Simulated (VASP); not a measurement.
# Sn2H3Br: results and run times by method

The system is a crystal of composition Sn2H3Br. A run at the r²SCAN level (6 atoms, 6×6×6 k mesh) took 15 min in VASP, with 1 MPI rank on an Intel Xeon.

Cell: 6 atoms, space group Pm, edges of 5.809, 4.806 and 6.130 Å, angles of 90°, 90.5° and 90°, 28.53 Å³ per atom. Single points with forces and stress, computed with VASP 6.6.1. Settings: no spin polarisation. Hardware for each run: 1 MPI rank on an Intel Xeon.
- PBE (plane waves to 500 eV with PAW (Br, H, Sn_d); 6×6×4 mesh): 3.4 min; gap 1.48 eV, pressure −0.1 GPa, largest force 0.023 eV/Å
- r²SCAN (plane waves to 550 eV with PAW (Br, H, Sn_d); 6×6×6 mesh): 15 min; gap 1.74 eV, pressure −1.0 GPa, largest force 0.178 eV/Å

No cost ratio is given, since the runs differ in settings. The time of r²SCAN includes a first step with PBE, which took 4.6 min.

Each step of the r²SCAN run was launched with `mpirun -np 1 vasp_std > vasp.out`.

Times are wall-clock times, each measured once on a shared host, where other jobs can slow it. Gaps are read on the k mesh, which can miss the band edges. Results belong to these settings; their convergence is not shown here.
